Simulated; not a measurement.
# How long does MP2 take for In4P2Cl6?

In4P2Cl6 has 12 atoms, and is taken here as neutral and with spin multiplicity 1. A run at the MP2/def2-SVP level (248 basis functions) took 19 s, on 4 threads of an Arm Neoverse V2, building on an earlier run. Every run below took under a minute.

Neighbour distances: In–In 3.22 to 3.48 Å, In–Cl 2.33 to 2.90 Å, In–P 2.47 to 2.60 Å. Single points, computed with an electronic-structure code. Settings: no search from other starts. Each run used 4 threads of an Arm Neoverse V2.
- PBE-D4 (def2-SVP, 248 functions; core potential; started from an earlier run; also forces): 8.5 s; energy −4202.45384 hartree, HOMO–LUMO gap 2.45 eV, dipole 0.82 D
- r²SCAN-D4 (def2-SVP, 248 functions; core potential; started from an earlier run): 23 s; energy −4203.94598 hartree, HOMO–LUMO gap 2.80 eV
- HF (STO-3G, 180 functions): 11 s; energy −26133.66221 hartree, HOMO–LUMO gap 10.68 eV
- PBE0-D4 (def2-SVP, 248 functions; core potential; started from an earlier run): 21 s; energy −4202.73495 hartree, HOMO–LUMO gap 4.12 eV
- MP2 (def2-SVP, 248 functions; 56 frozen orbitals; core potential; started from an earlier run): 19 s; energy −4196.06785 hartree, correlation energy −1.35066 hartree

No ratio to PBE-D4/def2-SVP is drawn for r²SCAN-D4/def2-SVP, PBE0-D4/def2-SVP or MP2/def2-SVP, since the runs differ in settings.

The MP2/def2-SVP run was launched with `dft run in.yaml --threads 4 --pin off --events-out ev --progress --plain --max-ram 6963MiB`.

Each time is the wall time of a single run on a shared host, where other jobs can slow it. The times of the program are those of a development build of December 2026. Results belong to these settings; their convergence is not shown here.
